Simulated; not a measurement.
# What HF and r²SCAN cost for ScSiH3OF2

ScSiH3OF2 has 8 atoms, and is taken here as neutral and with spin multiplicity 1. A run at the r²SCAN-D4/def2-SVP level (106 basis functions) needed 2.8 s, on 2 threads of an Arm Neoverse V1.

Neighbour distances include: Sc–Si 3.09 Å, Sc–F 1.82 to 1.84 Å, Sc–O 2.19 Å, Si–O 1.53 Å. Single points, run with an electronic-structure code. Each run used 2 threads of an Arm Neoverse V1.
- r²SCAN-D4 (def2-SVP, 106 functions; no search from other starts): 2.8 s; energy −1326.50555 hartree, HOMO–LUMO gap 2.01 eV
- HF (STO-3G, 45 functions): 0.31 s; energy −1309.63569 hartree

No cost ratio is given, since the runs differ in settings.

The r²SCAN-D4/def2-SVP run was launched with `dft run input.yaml --threads 2 --pin off --max-ram 5220MiB --events-out events.jsonl --progress --plain --runs-dir runs`.

Each time is the wall time of a single run on a host shared with other jobs, which makes it rough. The times of the program are those of a development build of December 2026. Unless noted, its times include a search for a lower state from other starts. The results hold for the settings shown, and need not be converged.
